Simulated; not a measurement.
# LiS at 12 levels of theory: results, times and hardware

LiS has 2 atoms, and is taken here as neutral and with spin multiplicity 4, which need not be its ground state. A run at the CCSDT(Q)/aug-cc-pVDZ level (50 basis functions) finished in 78 s, on 1 thread of an Intel Xeon at 2.5 GHz. Every run below took under five minutes.

Neighbour distances: Li–S 2.27 Å. Single points, computed with an electronic-structure code. Settings: aug-cc-pVDZ (50 functions). Each run used 1 thread of an Intel Xeon at 2.5 GHz.

| Method | Energy (hartree) | Correlation energy (hartree) | Wall time | Notes |
| --- | --- | --- | --- | --- |
| BLYP | −405.58528 | – | 13 s | unrestricted |
| PBE | −405.39042 | – | 12 s | unrestricted |
| r²SCAN | −405.55269 | – | 17 s | unrestricted |
| HF | −404.92156 | – | 5.5 s | unrestricted |
| B3LYP | −405.61409 | – | 9.0 s | unrestricted |
| PBE0 | −405.43179 | – | 6.5 s | unrestricted |
| ωB97M-V | −405.55290 | – | 36 s | unrestricted |
| B2PLYP | −405.44170 | – | 13 s | 6 frozen orbitals; unrestricted |
| MP2 | −405.97648 | −0.09810 | 9.0 s | 6 frozen orbitals; restricted open-shell; scalar-relativistic |
| RPA@PBE | −405.11376 | −0.19990 | 28 s | 6 frozen orbitals; unrestricted |
| CCSD(T) | −405.03698 | −0.11542 | 31 s | 6 frozen orbitals; unrestricted |
| CCSDT(Q) | −405.03771 | −0.11616 | 78 s | 6 frozen orbitals; unrestricted |

No ratio to PBE is drawn for the higher levels, because of different settings or searches for a lower state. CCSDT(Q) lies 0.73 millihartree below CCSD(T). A busy host probably lengthened several of these runs.

The CCSDT(Q) run was launched with `dft run in.yaml --threads 1 --pin off --events-out ev --progress --plain --max-ram 2393MiB`.

Each time is the wall time of a single run on a shared host, where other jobs can slow it. The program was a development build of December 2026, and later builds may differ in speed. Unless noted, its times include a search for a lower state from other starts. The results hold for the settings shown, and need not be converged.
